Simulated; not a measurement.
# How long does r²SCAN take for CFInSi?

CFInSi has 4 atoms, and is taken here with a charge of +1 and with spin multiplicity 2. A run at the r²SCAN-D4/def2-SVP level (72 basis functions) needed 6.6 s, on 1 thread of an Intel Xeon Platinum 8259CL (Cascade Lake).

Neighbour distances: In–C 2.56 Å, Si–C 1.81 Å, C–F 1.38 Å. Single points, run with an electronic-structure code. Settings: unrestricted. Each run used 1 thread of an Intel Xeon Platinum 8259CL (Cascade Lake).

| Method | Basis | Energy (hartree) | Wall time | Notes |
| --- | --- | --- | --- | --- |
| r²SCAN-D4 | def2-SVP (72 functions) | −616.97186 | 6.6 s | no search from other starts; core potential |
| HF | STO-3G (46 functions) | −6103.64202 | 16 s |  |

No ratio is drawn from the two times, since the runs differ in settings. ⟨S²⟩ of the unrestricted determinant reaches 1.60, against 0.75 for a pure spin state.

The r²SCAN-D4/def2-SVP run was launched with `dft run input.yaml --threads 1 --pin off --max-ram 2610MiB --events-out events.jsonl --progress --plain --runs-dir runs`.

Each time is the wall time of a single run on a shared host, where other jobs can slow it. The program was a development build of December 2026, and later builds may differ in speed. Unless noted, its times include a search for a lower state from other starts. The results hold for the settings shown, and need not be converged.
